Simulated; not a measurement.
Timings for C2ClF3: PBE, MP2 and more

C2ClF3 has 6 atoms, and is taken here with a charge of +1 and with spin multiplicity 2. A run at the MP2/def2-QZVPP level (345 basis functions) needed 68 s, on 4 threads of an Arm Neoverse N1. Every run below took under five minutes.

Neighbour distances: C–Cl 1.69 Å, C–F 1.31 to 1.32 Å, C–C 1.32 Å. Single points, run with an electronic-structure code. Settings: unrestricted. Hardware for each run: 4 threads of an Arm Neoverse N1.

Method     Basis                       Energy (hartree)  Correlation energy (hartree)  Wall time  Notes
PBE-D4     def2-TZVPP                  −835.16674        –                             3.9 s
r²SCAN-D4  def2-TZVPP                  −835.51805        –                             9.0 s
B3LYP-D4   def2-TZVPP                  −835.71933        –                             6.0 s
PBE0-D4    def2-TZVPP                  −835.18414        –                             6.1 s
ωB97M-V    def2-TZVPP                  −835.58978        –                             17 s
B2PLYP     def2-TZVPP                  −835.34875        –                             9.3 s      10 frozen orbitals
MP2        def2-QZVPP (345 functions)  −834.65833        −1.31075                      68 s       10 frozen orbitals
CCSD(T)    def2-TZVPP                  −834.59131        −1.27264                      3.6 min    10 frozen orbitals

No ratio to PBE-D4/def2-TZVPP is drawn for the higher levels, because of different settings or searches for a lower state.

The MP2/def2-QZVPP run was launched with:
    dft run input.yaml --threads 4 --pin off --max-ram 10240MiB --backend cpu --events-out ev --progress --plain --runs-dir out

Times are wall-clock times, each measured once on a shared host, where other jobs can slow it. The program was a development build of December 2026, and later builds may differ in speed. Unless noted, its times include a search for a lower state from other starts. Results belong to these settings; their convergence is not shown here.
